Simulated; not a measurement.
# How long does CCSD(T) take for C3H8Al?

C3H8Al (SMILES C1[CH2][AlH2-][CH2]1) has 12 atoms, and is taken here with a charge of −1 and with spin multiplicity 1. A run at the CCSD(T)/def2-SVPD level (148 basis functions) took 20 s, on 4 threads of an Arm Neoverse N1. Every run below took under a minute.

Neighbour distances: Al–C 2.04 Å, C–C 1.55 Å, Al–H 1.65 Å, C–H 1.10 to 1.12 Å. Single points, run with an electronic-structure code. Each one ran with 4 threads of an Arm Neoverse N1.

| Method | Basis | Energy (hartree) | Correlation energy (hartree) | Wall time | Notes |
| --- | --- | --- | --- | --- | --- |
| MP2 | def2-TZVPPD (295 functions) | −360.84553 | −0.63899 | 6.9 s | 8 frozen orbitals |
| CCSD(T) | def2-SVPD (148 functions) | −360.62166 | −0.62122 | 20 s | 8 frozen orbitals |

No ratio is drawn from the two times, since the runs differ in settings.

Another geometry was used too. Neighbour distances: Al–C 2.05 Å, C–C 1.56 Å, Al–H 1.61 Å, C–H 1.10 Å. Single point, run with an electronic-structure code. Settings: def2-SVPD (148 functions); no search from other starts. r²SCAN-D4 took 2.6 s on 4 threads of an Arm Neoverse N1. Result: energy −361.30406 hartree.

The CCSD(T)/def2-SVPD run was launched with `dft run input.yaml --threads 4 --pin off --max-ram 7830MiB --events-out events.jsonl --progress --plain --runs-dir runs`.

Times are wall-clock times, each measured once on a shared host, where other jobs can slow it. The program was a development build of December 2026, and later builds may differ in speed. Unless noted, its times include a search for a lower state from other starts. The results hold for the settings shown, and need not be converged.
